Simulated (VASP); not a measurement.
# The cost of calculations on Na2ScCPO7

The system is a periodic cell of composition Na2ScCPO7. A run at the r²SCAN level (24 atoms, 4×3×3 k mesh) needed 31 min in VASP, with 1 MPI rank on an Intel Xeon 6975P-C (Granite Rapids).

Cell: 24 atoms, space group P2_1/m, edges of 5.189, 6.671 and 9.002 Å, angles of 90°, 12.99 Å³ per atom. Single points with forces, stress and field gradients, computed with VASP 6.6.1. Settings: plane waves to 520 eV with PAW (C, Na_pv, O, P, Sc_sv); a 4×3×3 k mesh; no spin polarisation.
- PBE: 13 min with 1 MPI rank on an AMD EPYC 9R45 (Zen 5); gap 4.47 eV, pressure 4.3 GPa, largest force 0.635 eV/Å
- r²SCAN: 31 min with 1 MPI rank on an Intel Xeon 6975P-C (Granite Rapids); gap 5.03 eV, pressure 0.3 GPa, largest force 0.038 eV/Å

No cost ratio is given, since the runs differ in hardware and settings. From PBE to r²SCAN the gap goes from 4.47 to 5.03 eV. The time of r²SCAN includes a first step with PBE, which took 5.2 min. A busy host probably lengthened the run of r²SCAN.

Each step of the r²SCAN run was launched with `mpirun -np 1 vasp_std > vasp.out`.

Each time is the wall time of a single run on a host shared with other jobs, which makes it rough. Gaps are read on the k mesh, which can miss the band edges. Results belong to these settings; their convergence is not shown here.
